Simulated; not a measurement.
# What r²SCAN and CCSD(T) cost for BSi3H9S

BSi3H9S (SMILES B[SiH2][SiH]([SiH3])S) has 14 atoms, and is taken here as neutral and with spin multiplicity 1. A run at the CCSD(T)/def2-SVP level (131 basis functions) finished in 8.1 s, on 2 threads of an Intel Xeon 6975P-C (Granite Rapids). Every run below took under a minute.

Neighbour distances include: Si–S 2.17 Å, Si–Si 2.35 to 2.38 Å, B–Si 1.99 Å, S–H 1.35 Å. Single points, computed with an electronic-structure code. Hardware for each run: 2 threads of an Intel Xeon 6975P-C (Granite Rapids).

| Method | Basis | Energy (hartree) | Correlation energy (hartree) | Wall time | Notes |
| --- | --- | --- | --- | --- | --- |
| MP2 | def2-TZVPP (325 functions) | −1294.94910 | −0.65525 | 11 s | 21 frozen orbitals |
| CCSD(T) | def2-SVP (131 functions) | −1294.44434 | −0.62546 | 8.1 s | 21 frozen orbitals |

No ratio is drawn from the two times, since the runs differ in settings.

Another geometry was used too. Neighbour distances include: Si–S 2.19 Å, Si–Si 2.33 to 2.35 Å, B–Si 1.94 Å, S–H 1.32 Å. Single point, run with an electronic-structure code. Settings: def2-SVP (131 functions); no search from other starts. r²SCAN-D4 took 1.6 s on 2 threads of an Intel Xeon 6975P-C (Granite Rapids). Result: energy −1296.36056 hartree, HOMO–LUMO gap 2.72 eV.

The CCSD(T)/def2-SVP run was launched with `dft run input.yaml --threads 2 --pin off --max-ram 5220MiB --events-out events.jsonl --progress --plain --runs-dir runs`.

Each time is the wall time of a single run on a shared host, where other jobs can slow it. The program was a development build of December 2026, and later builds may differ in speed. Unless noted, its times include a search for a lower state from other starts. The results hold for the settings shown, and need not be converged.
